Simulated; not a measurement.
# Mn3GaN: results and run times by method

The system is a crystal of composition Mn3GaN. A relaxation of cell and atoms at the r²SCAN level (5 atoms, 5×5×5 k mesh) finished in 54 s, on 1 thread of an Arm Neoverse N1. Every run below took under five minutes.

Starting cell: 5 atoms, space group Pm-3m, edges of 3.928 Å, angles of 90°, 12.12 Å³ per atom. Relaxation of cell and atoms, computed with an electronic-structure code. Further output: fields on a grid. Settings: plane waves to 500 eV with PAW; a 5×5×5 k mesh; no spin polarisation. r²SCAN took 54 s on 1 thread of an Arm Neoverse N1. Result: relaxed volume 10.33 Å³/atom, no gap.

Starting cell: 5 atoms, edges of 3.859, 3.782 and 3.782 Å, angles of 90°, 11.04 Å³ per atom. Relaxation of cell and atoms, computed with an electronic-structure code. Further output: populations. Settings: plane waves to 420 eV with PAW; a 10×10×10 k mesh; spin-polarised. PBE took 3.6 min on 1 thread of an Arm Neoverse V1. Result: relaxed volume 11.03 Å³/atom, no gap, net moment 0.15 μB.

The r²SCAN run was launched with `dft run input.yaml --threads 1 --pin off --max-ram 2560MiB --backend cpu --events-out ev --progress --plain --runs-dir out`.

Times are wall-clock times, each measured once on a host shared with other jobs, which makes it rough. The program was a development build of December 2026, and later builds may differ in speed. With spin, its times can include a search for a lower state. The results hold for the settings shown, and need not be converged.
